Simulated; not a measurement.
# Ni2CuO3: results and run times by method

The system is a crystal of composition Ni2CuO3. A run at the r²SCAN level (6 atoms, 12×12×4 k mesh) took 2.3 min, on 1 thread of an Intel Xeon Platinum 8259CL (Cascade Lake). Every run below took under five minutes.

Cell: 6 atoms, space group P-3m1, edges of 2.969, 2.969 and 7.374 Å, angles of 90°, 90° and 120°, 9.38 Å³ per atom. Single points with forces, stress and populations, computed with an electronic-structure code. Settings: a 12×12×4 k mesh; spin-polarised.

| Method | Basis | Gap (eV) | Pressure (GPa) | Largest force (eV/Å) | Net moment (μB) | Wall time | Hardware |
| --- | --- | --- | --- | --- | --- | --- | --- |
| PBE | PAW, 420 eV | none | 0.0 | 0.006 | 2.98 | 19 s | 4 threads, Intel Xeon Platinum 8259CL (Cascade Lake) |
| r²SCAN | PAW, 500 eV | none | −5.1 | 0.425 | 3.00 | 2.3 min | 1 thread, Intel Xeon Platinum 8259CL (Cascade Lake) |

No cost ratio is given, since the runs differ in hardware and settings.

The r²SCAN run was launched with `dft run input.yaml --threads 1 --pin off --max-ram 2560MiB --backend cpu --events-out ev --progress --plain --runs-dir out`.

Times are wall-clock times, each measured once on a shared host, where other jobs can slow it. The program was a development build of December 2026, and later builds may differ in speed. With spin, its times can include a search for a lower state. Some runs may not have reached the lowest state. Results belong to these settings; their convergence is not shown here.
